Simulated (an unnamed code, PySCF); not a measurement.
# C3H9NOSi: results and run times by method

C3H9NOSi (SMILES N[SiH]1CCCO1) has 15 atoms, and is taken here as neutral and with spin multiplicity 1. A run at the CCSD(T)/def2-SVP level (133 basis functions) needed 14 s in the unnamed code, on 4 threads of an Arm Neoverse V2.

Neighbour distances include: Si–O 1.64 Å, Si–N 1.72 Å, Si–C 1.90 Å, C–O 1.41 Å. TDDFT calculations with polarisability, computed with PySCF 2.14.0 (with in-house routines). Settings: density fitting. Each one ran with 1 thread of an Arm Neoverse V1.

| Method | Basis | Lowest singlet excitation (eV) | HOMO–LUMO gap (eV) | Notes |
| --- | --- | --- | --- | --- |
| B97-D | aug-cc-pVDZ (223 functions) | 5.45 | 5.40 | 3 singlets and 5 triplets |
| PBE0 | def2-SVPD (199 functions) | 6.55 | 7.92 | 6 singlets and 2 triplets; also fields on a grid |

Another geometry was used too. Neighbour distances include: Si–O 1.69 Å, Si–N 1.72 Å, Si–C 1.89 Å, C–O 1.41 Å. Single points, computed with the unnamed code. Each run used 4 threads of an Arm Neoverse V2.

| Method | Basis | Energy (hartree) | Correlation energy (hartree) | Wall time | Notes |
| --- | --- | --- | --- | --- | --- |
| MP2 | def2-TZVPP (323 functions) | −538.36336 | −1.08135 | 5.4 s | 10 frozen orbitals |
| CCSD(T) | def2-SVP (133 functions) | −537.83725 | −0.95460 | 14 s | 10 frozen orbitals |

No cost ratio is given, since the runs differ in settings.

Another geometry was used too. Neighbour distances include: Si–O 1.64 Å, Si–N 1.72 Å, Si–C 1.91 Å, C–O 1.40 Å. Single point, computed with the unnamed code. Settings: def2-SVP (133 functions); no search from other starts. r²SCAN-D4 took 1.6 s on 4 threads of an Arm Neoverse V2. Result: energy −538.82258 hartree.

The CCSD(T)/def2-SVP run was launched with `dft run input.yaml --threads 4 --pin off --max-ram 7830MiB --events-out events.jsonl --progress --plain --runs-dir runs`.

Times are wall-clock times, each measured once on a host shared with other jobs, which makes it rough. The times of the unnamed code are those of a development build of December 2026. Unless noted, its times include a search for a lower state from other starts. The results hold for the settings shown, and need not be converged.
